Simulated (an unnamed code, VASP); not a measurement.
# Timings for PdSb: PBE, HSE06 and more

The system is a crystal of composition PdSb. A run at the HSE06 level (2 atoms, 6×6×6 k mesh) needed 25 min in VASP, with 1 MPI rank on an AMD EPYC 7R13 (Zen 3).

Cell: 2 atoms, space group Fm-3m, edges of 3.927 Å, angles of 60°, 21.41 Å³ per atom. Single points, computed with VASP 6.6.1. Settings: no spin polarisation.

| Method | Basis | k mesh | Gap (eV) | Pressure (GPa) | Wall time | Hardware |
| --- | --- | --- | --- | --- | --- | --- |
| PBE | PAW (Pd, Sb), 500 eV | 12×12×12 | none | −0.2 | 46 s | 1 MPI rank, Intel Xeon Platinum 8481C (Sapphire Rapids) |
| r²SCAN | PAW (Pd, Sb), 550 eV | 12×12×12 | none | −2.4 | 2.0 min | 1 MPI rank, Intel Xeon |
| HSE06 | PAW (Pd, Sb), 400 eV | 6×6×6 | none | −3.7 | 25 min | 1 MPI rank, AMD EPYC 7R13 (Zen 3) |

No ratio to PBE is drawn for r²SCAN or HSE06, since the runs differ in hardware and settings. The times of r²SCAN and HSE06 include a first step with PBE, which took 32 s and 6.7 s.

The cell is the same as above. Single points with forces and stress, computed with the unnamed code. Settings: no spin polarisation. Each run used 2 threads of an Arm Neoverse V2.

| Method | Basis | k mesh | Gap (eV) | Pressure (GPa) | Notes |
| --- | --- | --- | --- | --- | --- |
| PBE | PAW, 420 eV | 12×12×12 | none | 0.0 |  |
| r²SCAN | PAW, 500 eV | 12×12×12 | none | −2.3 | also populations and fields on a grid |
| HSE06 | PAW, 420 eV | 6×6×6 | none | −2.7 | also populations and fields on a grid |

No ratio to PBE is drawn for r²SCAN or HSE06, since the runs differ in settings.

Starting cell: 2 atoms, space group Fm-3m, edges of 3.946 Å, angles of 60°, 21.72 Å³ per atom. Relaxation of cell and atoms, run with VASP 6.6.1. Further output: populations. Settings: plane waves to 550 eV with PAW (Pd, Sb); an 8×8×8 k mesh; noncollinear spin. r²SCAN+SOC took 15 min with 1 MPI rank on an AMD EPYC (Zen 5). Result: relaxed volume 20.88 Å³/atom.

The time of r²SCAN+SOC includes a first relaxation with PBE, which took 98 s.

Each step of the HSE06 (VASP) run was launched with `mpirun -np 1 vasp_std > vasp.out`.

Times are wall-clock times, each measured once on a shared host, where other jobs can slow it. The unnamed code was a development build of December 2026. The results hold for the settings shown, and need not be converged.
